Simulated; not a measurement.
# Timings for C5H5NSe: r²SCAN, CCSD(T) and more

C5H5NSe (SMILES C=Cc1ncc[se]1) has 12 atoms, and is taken here as neutral and with spin multiplicity 1. A run at the CCSD(T)/def2-SVP level (141 basis functions) finished in 42 s, on 4 threads of an Arm Neoverse V1.

Neighbour distances: C–Se 1.87 to 1.92 Å, C–N 1.30 to 1.37 Å, C–C 1.34 to 1.46 Å, C–H 1.09 to 1.10 Å. Single points, run with an electronic-structure code. Hardware for each run: 4 threads of an Arm Neoverse V1.
- MP2 (def2-TZVPP, 304 functions; 15 frozen orbitals): 14 s; energy −2647.85342 hartree, correlation energy −1.26741 hartree
- CCSD(T) (def2-SVP, 141 functions; 15 frozen orbitals): 42 s; energy −2647.14353 hartree, correlation energy −1.13279 hartree

No ratio is drawn from the two times, since the runs differ in settings.

Another geometry was used too. Neighbour distances: C–Se 1.85 to 1.93 Å, C–N 1.29 to 1.35 Å, C–C 1.33 to 1.44 Å, C–H 1.07 to 1.08 Å. Single point, run with an electronic-structure code. Settings: def2-SVP (141 functions); no search from other starts. r²SCAN-D4 took 2.4 s on 4 threads of an Arm Neoverse V1. Result: energy −2649.18772 hartree.

The CCSD(T)/def2-SVP run was launched with `dft run input.yaml --threads 4 --pin off --max-ram 7830MiB --events-out events.jsonl --progress --plain --runs-dir runs`.

Each time is the wall time of a single run on a host shared with other jobs, which makes it rough. The times of the program are those of a development build of December 2026. Unless noted, its times include a search for a lower state from other starts. The results hold for the settings shown, and need not be converged.
